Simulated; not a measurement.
# The cost of calculations on C4H12Si2

C4H12Si2 (SMILES [SiH3][SiH]1CCCC1) has 18 atoms, and is taken here as neutral and with spin multiplicity 1. A run at the CCSD(T)/def2-SVP level (152 basis functions) took 29 s, on 4 threads of an Arm Neoverse V1. Every run below took under a minute.

Neighbour distances include: Si–Si 2.35 Å, Si–C 1.92 Å, C–C 1.54 to 1.55 Å, Si–H 1.51 Å. Single points, computed with an electronic-structure code. Hardware for each run: 4 threads of an Arm Neoverse V1.

| Method | Basis | Energy (hartree) | Correlation energy (hartree) | Wall time | Notes |
| --- | --- | --- | --- | --- | --- |
| MP2 | def2-TZVPP (376 functions) | −737.34521 | −0.94440 | 12 s | 14 frozen orbitals |
| CCSD(T) | def2-SVP (152 functions) | −736.91358 | −0.88529 | 29 s | 14 frozen orbitals |

No cost ratio is given, since the runs differ in settings.

Another geometry was used too. Neighbour distances include: Si–Si 2.31 Å, Si–C 1.92 Å, C–C 1.53 Å, Si–H 1.46 to 1.48 Å. Single point, run with an electronic-structure code. Settings: def2-SVP (152 functions); no search from other starts. r²SCAN-D4 took 2.2 s on 4 threads of an Arm Neoverse V1. Result: energy −738.18403 hartree.

The CCSD(T)/def2-SVP run was launched with `dft run input.yaml --threads 4 --pin off --max-ram 7830MiB --events-out events.jsonl --progress --plain --runs-dir runs`.

Times are wall-clock times, each measured once on a shared host, where other jobs can slow it. The times of the program are those of a development build of December 2026. Unless noted, its times include a search for a lower state from other starts. The results hold for the settings shown, and need not be converged.
